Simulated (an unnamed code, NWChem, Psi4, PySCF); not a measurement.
# How long does full CI take for LiH?

LiH (SMILES [LiH]) has 2 atoms, and is taken here as neutral and with spin multiplicity 1. A run at the full CI/cc-pVTZ level (44 basis functions) needed 1.1 s in the unnamed code, on 1 thread of an Intel Xeon Platinum 8488C (Sapphire Rapids).

Neighbour distances: Li–H 1.60 Å. Single points, run with the unnamed code.

| Method | Basis | Energy (hartree) | Correlation energy (hartree) | HOMO–LUMO gap (eV) | Wall time | Hardware | Notes |
| --- | --- | --- | --- | --- | --- | --- | --- |
| SVWN5 | cc-pVTZ (44 functions) | −7.91812 | – | 2.87 | 0.55 s | 1 thread, Intel Xeon Platinum 8488C (Sapphire Rapids) |  |
| revPBE | cc-pVTZ (44 functions) | −8.07448 | – | 2.70 | 0.63 s | 1 thread, Intel Xeon Platinum 8488C (Sapphire Rapids) |  |
| r²SCAN | cc-pVTZ (44 functions) | −8.06722 | – | 4.03 | 1.5 s | 1 thread, Intel Xeon Platinum 8488C (Sapphire Rapids) |  |
| HF | cc-pVTZ (44 functions) | −7.98665 | – | 8.19 | 0.26 s | 1 thread, Intel Xeon Platinum 8488C (Sapphire Rapids) |  |
| B3LYP | cc-pVTZ (44 functions) | −8.08714 | – | 3.94 | 0.69 s | 1 thread, Intel Xeon Platinum 8488C (Sapphire Rapids) |  |
| CAM-B3LYP | cc-pVTZ (44 functions) | −8.06309 | – | 6.15 | 0.87 s | 1 thread, Intel Xeon Platinum 8488C (Sapphire Rapids) |  |
| ωB97M-V | cc-pVTZ (44 functions) | −8.06222 | – | 7.14 | 4.5 s | 1 thread, Intel Xeon Platinum 8488C (Sapphire Rapids) |  |
| PBE-QIDH | cc-pVTZ (44 functions) | −8.04944 | – | – | 0.89 s | 1 thread, Intel Xeon Platinum 8488C (Sapphire Rapids) | no frozen orbitals |
| MP2 | cc-pVTZ (44 functions) | −8.02595 | −0.03931 | – | 0.25 s | 1 thread, Intel Xeon Platinum 8488C (Sapphire Rapids) | no frozen orbitals |
| RPA@PBE | cc-pVTZ (44 functions) | −8.08020 | −0.09587 | – | 0.93 s | 1 thread, Intel Xeon Platinum 8488C (Sapphire Rapids) | no frozen orbitals |
| MRCISD+Q(4,4) | def2-mTZVP (11 functions) | −8.01836 | – | – | 0.18 s | 1 thread, Arm Neoverse V1 |  |
| CCSD(T) | cc-pVTZ (44 functions) | −8.03665 | −0.05000 | – | 0.52 s | 1 thread, Intel Xeon Platinum 8488C (Sapphire Rapids) | no frozen orbitals |
| CCSD(T) | aug-cc-pVTZ (69 functions) | −8.03868 | – | – | 0.97 s | 4 threads, Arm Neoverse V1 |  |
| CCSDT | cc-pVTZ (44 functions) | −8.03666 | −0.05001 | – | 1.3 s | 1 thread, Intel Xeon Platinum 8488C (Sapphire Rapids) | no frozen orbitals |
| CCSDT(Q) | cc-pVTZ (44 functions) | −8.03666 | −0.05001 | – | 1.7 s | 1 thread, Intel Xeon Platinum 8488C (Sapphire Rapids) | no frozen orbitals |
| CCSDTQ | 3-21G (11 functions) | −7.94870 | −0.01911 | – | 0.40 s | 1 thread, Arm Neoverse V1 | no frozen orbitals |
| full CI | cc-pVTZ (44 functions) | −8.03666 | – | – | 1.1 s | 1 thread, Intel Xeon Platinum 8488C (Sapphire Rapids) | no frozen orbitals |

On like hardware and at like settings, ωB97M-V/cc-pVTZ took about 3.0 times as long as r²SCAN/cc-pVTZ, and full CI/cc-pVTZ about 0.74 times. A ratio under one can come from fewer iterations or a quieter host. No ratio to r²SCAN/cc-pVTZ is drawn for the other higher levels, because of different hardware or settings or a very short run.

The geometry is the same as above. Single points, computed with Psi4 1.11. Settings: cc-pVTZ (44 functions).

| Method | Energy (hartree) | Correlation energy (hartree) | HOMO–LUMO gap (eV) | Dipole (D) | Hardware | Notes |
| --- | --- | --- | --- | --- | --- | --- |
| PBE | −8.04553 | – | 2.77 | 5.59 | 1 thread, AMD EPYC 7R43 (Zen 3) | also forces |
| TPSS | −8.08250 | – | 3.04 | 5.72 | 1 thread, AMD EPYC 7R43 (Zen 3) | also forces |
| HF | −7.98665 | – | 8.19 | 5.99 | 1 thread, AMD EPYC 7R43 (Zen 3) |  |
| B3LYP | −8.08714 | – | 3.94 | 5.70 | 1 thread, AMD EPYC 7R43 (Zen 3) | also forces |
| DSD-PBEP86 | −8.04146 | – | – | – | 1 thread, Intel Xeon 6975P-C (Granite Rapids) | no frozen orbitals; density fitting for correlation |
| MP2 | −8.02595 | −0.03931 | – | – | 1 thread, AMD EPYC 7R43 (Zen 3) | no frozen orbitals |
| MP3 | −8.03368 | −0.04703 | – | – | 1 thread, Intel Xeon 6975P-C (Granite Rapids) | no frozen orbitals |
| CCSD(T) | −8.03665 | −0.05000 | – | – | 1 thread, AMD EPYC 7R43 (Zen 3) | no frozen orbitals |

MP2 gives 79 % of the correlation energy of CCSD(T).

Neighbour distances: Li–H 1.60 Å. NMR calculations, computed with PySCF 2.14.0 (with in-house routines). Settings: pcSseg-2 (35 functions); density fitting. Each run used 1 thread of an Intel Xeon Platinum 8259CL (Cascade Lake).

| Method | Mean H shielding (ppm) | HOMO–LUMO gap (eV) |
| --- | --- | --- |
| PBE | 26.20 | 2.77 |
| PBE0 | 26.30 | 4.36 |

Neighbour distances: Li–H 1.60 Å. Single points, run with NWChem 7.3.0. Settings: cc-pVTZ (44 functions). Hardware for each run: 1 thread of an Intel Xeon Platinum 8259CL (Cascade Lake).

| Method | Energy (hartree) | Correlation energy (hartree) | HOMO–LUMO gap (eV) | Dipole (D) | Notes |
| --- | --- | --- | --- | --- | --- |
| PBE | −8.04553 | – | – | – | also forces |
| r²SCAN | −8.06722 | – | 4.03 | 5.83 | also forces |
| HF | −7.98665 | – | 8.19 | 5.99 | also forces |
| B3LYP | −8.08714 | – | 3.94 | 5.70 | also forces |
| B2PLYP | −8.06147 | – | – | – |  |
| MP2 | −8.02595 | −0.03931 | – | – | also forces |
| MP3 | −8.03368 | −0.04703 | – | – |  |
| CCSD(T) | −8.03665 | −0.05000 | – | – |  |

The full CI/cc-pVTZ run was launched with `dft run run.yaml --threads 1 --pin off --max-ram 3480MiB --events-out events.jsonl --progress --plain --runs-dir runs`.

Times are wall-clock times, each measured once on a shared host, where other jobs can slow it. The times of the unnamed code are those of a development build of December 2026. Unless noted, its times include a search for a lower state from other starts. Results belong to these settings; their convergence is not shown here.
